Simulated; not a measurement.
# Timings for CH3SiSn: HF and r²SCAN

CH3SiSn (SMILES [CH2]=[Sn]=[SiH+]) has 6 atoms, and is taken here with a charge of +1 and with spin multiplicity 1. A run at the r²SCAN-D4/def2-SVP level (73 basis functions) finished in 1.0 s, on 2 threads of an Arm Neoverse V2. Every run below took under ten seconds.

Neighbour distances: Sn–Si 2.67 Å, Sn–C 2.08 Å, Si–H 1.51 Å, C–H 1.09 Å. Single points, run with an electronic-structure code. Each one ran with 2 threads of an Arm Neoverse V2.
- r²SCAN-D4 (def2-SVP, 73 functions; no search from other starts; core potential): 1.0 s; energy −543.20307 hartree
- HF (STO-3G, 44 functions): 0.36 s; energy −6287.73804 hartree

No ratio is drawn from the two times, since the runs differ in settings.

The r²SCAN-D4/def2-SVP run was launched with `dft run input.yaml --threads 2 --pin off --max-ram 4350MiB --events-out events.jsonl --progress --plain --runs-dir runs`.

Times are wall-clock times, each measured once on a host shared with other jobs, which makes it rough. The program was a development build of December 2026, and later builds may differ in speed. Unless noted, its times include a search for a lower state from other starts. Results belong to these settings; their convergence is not shown here.
